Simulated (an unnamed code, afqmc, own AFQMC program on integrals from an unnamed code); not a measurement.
# The cost of calculations on RuO2

RuO2 has 3 atoms, and is taken here as neutral and with spin multiplicity 1. A run at the CCSD(T)/def2-QZVPP level (202 basis functions) took 5.0 s in the unnamed code, on one NVIDIA H100 GPU and 1 thread of an AMD EPYC 7R13 (Zen 3).

Neighbour distances: Ru–O 1.67 Å. Single points, computed with the unnamed code. Settings: core potential.

| Method | Basis | Energy (hartree) | Correlation energy (hartree) | Wall time | Hardware | Notes |
| --- | --- | --- | --- | --- | --- | --- |
| PBE | def2-SVP (59 functions) | −245.06192 | – | 58 s | 1 thread, Intel Xeon at 2.5 GHz | unrestricted |
| B97M-V | def2-SVP (59 functions) | −245.09253 | – | 3.0 min | 1 thread, Intel Xeon at 2.5 GHz | unrestricted |
| r²SCAN | def2-SVP (59 functions) | −245.12915 | – | 23 s | 1 thread, AMD EPYC 7R13 (Zen 3) | unrestricted |
| HF | def2-SVP (59 functions) | −243.55305 | – | 1.8 min | 1 thread, Intel Xeon at 2.5 GHz | unrestricted |
| B3LYP | def2-SVP (59 functions) | −245.18370 | – | 17 s | 1 thread, Intel Xeon at 2.5 GHz | unrestricted |
| HSE06 | def2-SVP (59 functions) | −244.96441 | – | 30 s | 1 thread, Intel Xeon at 2.5 GHz | unrestricted |
| ωB97M-V | def2-SVP (59 functions) | −245.00589 | – | 11 s | 1 thread, AMD EPYC 7R13 (Zen 3) | unrestricted |
| B2PLYP | def2-SVP (59 functions) | −244.84199 | – | 62 s | 1 thread, Intel Xeon at 2.5 GHz | 6 frozen orbitals; unrestricted |
| MP2 | def2-SVP (59 functions) | −244.24286 | −0.70528 | 10 s | 1 thread, Intel Xeon at 2.5 GHz | 6 frozen orbitals |
| RPA@PBE | def2-SVP (59 functions) | −244.42579 | −0.94705 | 41 s | 1 thread, Intel Xeon at 2.5 GHz | 6 frozen orbitals; unrestricted |
| SC-NEVPT2(8,8) | def2-SVP (59 functions) | −244.18351 | – | 75 s | 1 thread, Intel Xeon at 2.5 GHz | frozen core |
| CCSD(T) | def2-TZVPP (118 functions) | −244.62549 | −0.85263 | 4.3 s | 1 × NVIDIA H100 + 1 thread, AMD EPYC 7R13 (Zen 3) | 6 frozen orbitals |
| CCSD(T) | def2-QZVPP (202 functions) | −244.68884 | −0.90394 | 5.0 s | 1 × NVIDIA H100 + 1 thread, AMD EPYC 7R13 (Zen 3) | 6 frozen orbitals |
| CCSDT(Q) | def2-SVP (59 functions) | −244.22850 | −0.69092 | 4.5 min | 1 thread, Intel Xeon at 2.5 GHz | 6 frozen orbitals |

No ratio to PBE/def2-SVP is drawn for the higher levels, because of different hardware or settings or searches for a lower state. ⟨S²⟩ of the unrestricted determinant reaches 1.72, against 0.00 for a pure spin state. A busy host probably lengthened several of these runs.

The geometry is the same as above. Single point, run with afqmc (an in-house AFQMC program). Settings: def2-SVP (59 functions); 20 correlated electrons; integrals made beforehand; AFQMC/HF (phaseless, with the HF trial state; statistical error 2.54 millihartree) on one NVIDIA H100 GPU and 2 threads of an AMD EPYC 7R13 (Zen 3). Result: energy −244.22820 hartree.

The CCSD(T)/def2-QZVPP run was launched with `dft run in.yaml --threads 1 --pin off --events-out ev --progress --plain --max-ram 16896MiB --backend cuda --devices 0, --max-vram 18GiB`.

Times are wall-clock times, each measured once on a shared host, where other jobs can slow it. Other jobs may have used the GPU too. The times of the unnamed code are those of a development build of December 2026. Unless noted, its times include a search for a lower state from other starts. The results hold for the settings shown, and need not be converged.
